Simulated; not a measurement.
# How long does CCSD(T) take for C2H5BS?

C2H5BS has 9 atoms, and is taken here as neutral and with spin multiplicity 1. A run at the CCSD(T)/def2-TZVPP level (205 basis functions) took 72 s, on 2 threads of an Intel Xeon Platinum 8259CL (Cascade Lake). Every run below took under five minutes.

Neighbour distances include: C–S 1.83 Å, B–S 2.13 Å, C–C 1.32 Å, B–C 1.52 Å. Single points, run with an electronic-structure code. Settings: def2-TZVPP (205 functions). Hardware for each run: 2 threads of an Intel Xeon Platinum 8259CL (Cascade Lake).

| Method | Energy (hartree) | Correlation energy (hartree) | HOMO–LUMO gap (eV) | Wall time | Notes |
| --- | --- | --- | --- | --- | --- |
| PBE-D4 | −501.94806 | – | – | 4.0 s |  |
| r²SCAN-D4 | −502.17063 | – | – | 7.5 s |  |
| B3LYP-D4 | −502.30181 | – | – | 4.7 s |  |
| PBE0-D4 | −501.99430 | – | 7.11 | 6.0 s |  |
| ωB97M-V | −502.18319 | – | – | 13 s |  |
| CCSD(T) | −501.54192 | −0.68671 | – | 72 s | 8 frozen orbitals |

On like hardware and at like settings, r²SCAN-D4 took about 1.9 times as long as PBE-D4, ωB97M-V about 3.3 times and CCSD(T) about 18 times.

The CCSD(T) run was launched with `dft run in.yaml --threads 2 --pin off --events-out ev --progress --plain --max-ram 4352MiB`.

Times are wall-clock times, each measured once on a shared host, where other jobs can slow it. The times of the program are those of a development build of December 2026. Unless noted, its times include a search for a lower state from other starts. The results hold for the settings shown, and need not be converged.
